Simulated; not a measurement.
# How long does CCSD(T) take for SiH5S2?

SiH5S2 has 8 atoms, and is taken here with a charge of +1 and with spin multiplicity 1. A run at the CCSD(T)/def2-TZVPP level (196 basis functions) took 34 s, on 2 threads of an Arm Neoverse V2. Every run below took under a minute.

Neighbour distances: S–S 2.06 Å, Si–S 2.27 Å, S–H 1.35 Å, Si–H 1.47 Å. Single points, run with an electronic-structure code. Settings: def2-TZVPP (196 functions). Hardware for each run: 2 threads of an Arm Neoverse V2.

| Method | Energy (hartree) | Correlation energy (hartree) | HOMO–LUMO gap (eV) | Wall time | Notes |
| --- | --- | --- | --- | --- | --- |
| PBE-D4 | −1088.14572 | – | – | 1.9 s |  |
| r²SCAN-D4 | −1088.55526 | – | – | 4.0 s |  |
| B3LYP-D4 | −1088.70869 | – | – | 2.5 s |  |
| PBE0-D4 | −1088.24019 | – | 6.21 | 2.7 s |  |
| ωB97M-V | −1088.55804 | – | – | 8.5 s |  |
| CCSD(T) | −1087.24112 | −0.55632 | – | 34 s | 15 frozen orbitals |

At the same numerical settings on the same kind of machine, r²SCAN-D4 took about 2.1 times as long as PBE-D4, ωB97M-V about 4.5 times and CCSD(T) about 18 times.

The CCSD(T) run was launched with `dft run in.yaml --threads 2 --pin off --events-out ev --progress --plain --max-ram 4352MiB`.

Each time is the wall time of a single run on a host shared with other jobs, which makes it rough. The program was a development build of December 2026, and later builds may differ in speed. Unless noted, its times include a search for a lower state from other starts. Results belong to these settings; their convergence is not shown here.
